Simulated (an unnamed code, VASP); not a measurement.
# The cost of calculations on Ca3Bi

The system is a crystal of composition Ca3Bi. A relaxation of cell and atoms at the r²SCAN+SOC level (4 atoms, 7×7×7 k mesh) needed 2.0 min in the unnamed code, on 2 threads of an AMD EPYC 9R45 (Zen 5), building on an earlier run.

Starting cell: 4 atoms, space group Fm-3m, edges of 4.897 Å, angles of 60°, 20.76 Å³ per atom. Relaxation of cell and atoms, run with the unnamed code. Further output: DOS, Bader charges, populations and fields on a grid. Settings: plane waves to 500 eV with fully relativistic PAW; a 7×7×7 k mesh; noncollinear spin; started from an earlier run. r²SCAN+SOC took 2.0 min on 2 threads of an AMD EPYC 9R45 (Zen 5). Result: relaxed volume 35.14 Å³/atom, no gap.

Starting cell: 4 atoms, space group Fm-3m, edges of 5.713 Å, angles of 60°, 32.96 Å³ per atom. Relaxation of cell and atoms, computed with VASP 6.6.1. Settings: plane waves to 500 eV with PAW (Bi_d, Ca_sv); a 10×10×10 k mesh; no spin polarisation; PBE. Result: relaxed volume 35.23 Å³/atom, no gap.

The r²SCAN+SOC run was launched with `dft run input.yaml --threads 2 --pin off --max-ram 2560MiB --backend cpu --events-out ev --progress --plain --runs-dir out`.

Times are wall-clock times, each measured once on a host shared with other jobs, which makes it rough. The times of the unnamed code are those of a development build of December 2026. Results belong to these settings; their convergence is not shown here.
